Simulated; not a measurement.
# How long does PBE0 take for GaBH2O?

GaBH2O (SMILES B[O][Ga]) has 5 atoms, and is taken here as neutral and with spin multiplicity 3, which need not be its ground state. A run at the PBE0/def2-TZVPD level (149 basis functions) finished in 11 s, on 1 thread of an Intel Xeon 6975P-C (Granite Rapids). Every run below took under a minute.

Neighbour distances: Ga–O 1.83 Å, B–O 1.34 Å, B–H 1.22 Å. Single point, computed with an electronic-structure code. Settings: def2-TZVPD (149 functions); unrestricted. PBE0 took 11 s on 1 thread of an Intel Xeon 6975P-C (Granite Rapids). Result: energy −2025.72244 hartree.

Another geometry was used too. Neighbour distances: Ga–O 1.79 Å, B–O 1.33 Å, B–H 1.18 Å. Single point, computed with an electronic-structure code. Settings: def2-SVP (70 functions); unrestricted; no search from other starts. r²SCAN-D4 took 1.5 s on 1 thread of an Intel Xeon 6975P-C (Granite Rapids). Result: energy −2025.66753 hartree.

The PBE0/def2-TZVPD run was launched with `dft run input.yaml --threads 1 --pin off --max-ram 2610MiB --events-out events.jsonl --progress --plain --runs-dir runs`.

Times are wall-clock times, each measured once on a host shared with other jobs, which makes it rough. The times of the program are those of a development build of December 2026. Unless noted, its times include a search for a lower state from other starts. Results belong to these settings; their convergence is not shown here.
